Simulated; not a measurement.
# How long does r²SCAN take for BN2H3F2?

BN2H3F2 (SMILES F.[H]N=NBF) has 8 atoms, and is taken here as neutral and with spin multiplicity 1. A run at the r²SCAN-D4/def2-SVP level (85 basis functions) took 0.84 s, on 1 thread of an AMD EPYC 9R45 (Zen 5).

Neighbour distances include: B–F 1.34 Å, N–N 1.20 Å, B–N 1.34 Å, F–H 0.93 Å. No bond of normal length joins BN2H2F and HF, which come within 2.31 Å. Single points, computed with an electronic-structure code. Hardware for each run: 1 thread of an AMD EPYC 9R45 (Zen 5).
- r²SCAN-D4 (def2-SVP, 85 functions; no search from other starts): 0.84 s; energy −335.41657 hartree, HOMO–LUMO gap 2.33 eV
- HF (STO-3G, 28 functions): 0.10 s; energy −329.60986 hartree

No cost ratio is given, since the runs differ in settings.

The r²SCAN-D4/def2-SVP run was launched with `dft run input.yaml --threads 1 --pin off --max-ram 2610MiB --events-out events.jsonl --progress --plain --runs-dir runs`.

Times are wall-clock times, each measured once on a shared host, where other jobs can slow it. The times of the program are those of a development build of December 2026. Unless noted, its times include a search for a lower state from other starts. Results belong to these settings; their convergence is not shown here.
